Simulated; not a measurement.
# Sr4ZrTi3O12: results and run times by method

The system is a periodic cell of composition Sr4ZrTi3O12. A run at the HSE06 level (40 atoms, 1×1×1 shifted k mesh) needed 31 s, on one NVIDIA H100 GPU and 2 threads of an AMD EPYC 7R13 (Zen 3). Every run below took under a minute.

Cell: 40 atoms, space group R3c, edges of 7.911 Å, angles of 90°, 12.38 Å³ per atom. Single point with forces, populations and analysis of states, computed with an electronic-structure code. Settings: plane waves to 420 eV with PAW; a 1×1×1 shifted k mesh; no spin polarisation; symmetry off. HSE06 took 31 s on one NVIDIA H100 GPU and 2 threads of an AMD EPYC 7R13 (Zen 3). Result: gap 4.98 eV, largest force 0.176 eV/Å.

A busy host probably lengthened the run of HSE06.

Starting cell: 40 atoms, space group P1, edges of 7.873 Å, angles of 90°, 12.20 Å³ per atom. Relaxation of the atoms and part of the cell, computed with an electronic-structure code. Further output: populations. Settings: plane waves to 420 eV with PAW; a 1×1×1 shifted k mesh; no spin polarisation; symmetry off. PBEsol took 22 s on one NVIDIA H100 GPU and 2 threads of an AMD EPYC 7R13 (Zen 3). Result: relaxed volume 12.38 Å³/atom, gap 3.36 eV.

A busy host probably lengthened the run of PBEsol.

The HSE06 run was launched with `dft run in.yaml --threads 2 --pin off --max-ram 20900MiB --runs-dir r --events-out ev --progress --plain --backend cuda --devices 0, --max-vram 18GiB`.

Each time is the wall time of a single run on a shared host, where other jobs can slow it. Other jobs may have used the GPU too. The times of the program are those of a development build of December 2026. Gaps are read on the k mesh, which can miss the band edges. The 1×1×1 mesh is coarse, and a denser one would cost more. The results hold for the settings shown, and need not be converged.
